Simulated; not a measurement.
# C4H8GeN2: results and run times by method

C4H8GeN2 (SMILES Cc1[nH]cn[c]1[GeH3]) has 15 atoms, and is taken here as neutral and with spin multiplicity 1. A run at the r²SCAN-D4/def2-SVP level (156 basis functions) needed 5.4 s, on 2 threads of an Arm Neoverse V2. Every run below took under ten seconds.

Neighbour distances include: Ge–C 1.92 Å, C–N 1.30 to 1.37 Å, C–C 1.37 to 1.49 Å, Ge–H 1.48 to 1.50 Å. Single points, run with an electronic-structure code. Each one ran with 2 threads of an Arm Neoverse V2.

| Method | Basis | Energy (hartree) | HOMO–LUMO gap (eV) | Wall time | Notes |
| --- | --- | --- | --- | --- | --- |
| r²SCAN-D4 | def2-SVP (156 functions) | −2343.12293 | 5.47 | 5.4 s | no search from other starts |
| HF | STO-3G (56 functions) | −2313.52340 | – | 0.46 s |  |

No cost ratio is given, since the runs differ in settings.

The r²SCAN-D4/def2-SVP run was launched with `dft run input.yaml --threads 2 --pin off --max-ram 5220MiB --events-out events.jsonl --progress --plain --runs-dir runs`.

Times are wall-clock times, each measured once on a host shared with other jobs, which makes it rough. The program was a development build of December 2026, and later builds may differ in speed. Unless noted, its times include a search for a lower state from other starts. The results hold for the settings shown, and need not be converged.
